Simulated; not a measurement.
# How long does CCSD(T) take for COSSe?

COSSe has 4 atoms, and is taken here as neutral and with spin multiplicity 1. A run at the CCSD(T)/def2-TZVPP level (152 basis functions) finished in 36 s, on 2 threads of an Arm Neoverse V2. Every run below took under a minute.

Neighbour distances: C–Se 1.69 Å, S–O 1.73 Å, C–O 1.17 Å. Single points, computed with an electronic-structure code. Settings: def2-TZVPP (152 functions). Each one ran with 2 threads of an Arm Neoverse V2.

| Method | Energy (hartree) | Correlation energy (hartree) | HOMO–LUMO gap (eV) | Wall time | Notes |
| --- | --- | --- | --- | --- | --- |
| PBE-D4 | −2912.39065 | – | – | 1.4 s |  |
| r²SCAN-D4 | −2912.93054 | – | – | 3.5 s |  |
| B3LYP-D4 | −2913.08431 | – | – | 2.4 s |  |
| PBE0-D4 | −2912.47684 | – | 4.69 | 2.5 s |  |
| ωB97M-V | −2912.83708 | – | – | 7.5 s |  |
| CCSD(T) | −2910.90089 | −0.85963 | – | 36 s | 16 frozen orbitals |

With matching settings and hardware, r²SCAN-D4 took about 2.4 times as long as PBE-D4, ωB97M-V about 5.2 times and CCSD(T) about 24 times.

The CCSD(T) run was launched with `dft run in.yaml --threads 2 --pin off --events-out ev --progress --plain --max-ram 4352MiB`.

Each time is the wall time of a single run on a shared host, where other jobs can slow it. The program was a development build of December 2026, and later builds may differ in speed. Unless noted, its times include a search for a lower state from other starts. The results hold for the settings shown, and need not be converged.
